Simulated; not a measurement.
# C2H7As: results and run times by method

C2H7As has 10 atoms, and is taken here with a charge of −1 and with spin multiplicity 2. A run at the PBE0/def2-TZVPD level (191 basis functions) needed 2.6 s, on 2 threads of an AMD EPYC 9R45 (Zen 5).

Neighbour distances: C–As 1.98 Å, As–H 1.53 Å, C–H 1.10 Å. Single point, computed with an electronic-structure code. Settings: def2-TZVPD (191 functions); unrestricted; no search from other starts. PBE0 took 2.6 s on 2 threads of an AMD EPYC 9R45 (Zen 5). Result: energy −2315.90502 hartree.

Another geometry was used too. Neighbour distances: C–As 2.00 to 2.11 Å, As–H 1.64 Å, C–H 1.03 to 1.31 Å. The geometry need not be a minimum. Single point with forces, run with an electronic-structure code. Settings: STO-3G (35 functions); unrestricted. LDA took 2.0 s on 2 threads of an AMD EPYC 7R13 (Zen 3). Result: energy −2285.39247 hartree.

The PBE0/def2-TZVPD run was launched with `dft run input.yaml --threads 2 --pin off --max-ram 4350MiB --events-out events.jsonl --progress --plain --runs-dir runs`.

Times are wall-clock times, each measured once on a host shared with other jobs, which makes it rough. The program was a development build of December 2026, and later builds may differ in speed. Unless noted, its times include a search for a lower state from other starts. Results belong to these settings; their convergence is not shown here.
